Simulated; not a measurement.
The cost of calculations on AlSi2H6

AlSi2H6 (SMILES [SiH2][AlH2-][SiH2+]) has 9 atoms, and is taken here as neutral and with spin multiplicity 2. A run at the r²SCAN-D4/def2-SVP level (84 basis functions) took 2.1 s, on 2 threads of an Intel Xeon Platinum 8259CL (Cascade Lake). Every run below took under ten seconds.

Neighbour distances: Al–Si 2.45 Å, Si–H 1.48 Å, Al–H 1.59 Å. Single points, computed with an electronic-structure code. Settings: unrestricted. Hardware for each run: 2 threads of an Intel Xeon Platinum 8259CL (Cascade Lake).

Method     Basis                    Energy (hartree)  Wall time  Notes
r²SCAN-D4  def2-SVP (84 functions)  −824.55877        2.1 s      no search from other starts
HF         STO-3G (33 functions)    −813.54927        0.63 s

No cost ratio is given, since the runs differ in settings.

The r²SCAN-D4/def2-SVP run was launched with:
    dft run input.yaml --threads 2 --pin off --max-ram 4350MiB --events-out events.jsonl --progress --plain --runs-dir runs

Times are wall-clock times, each measured once on a host shared with other jobs, which makes it rough. The times of the program are those of a development build of December 2026. Unless noted, its times include a search for a lower state from other starts. The results hold for the settings shown, and need not be converged.
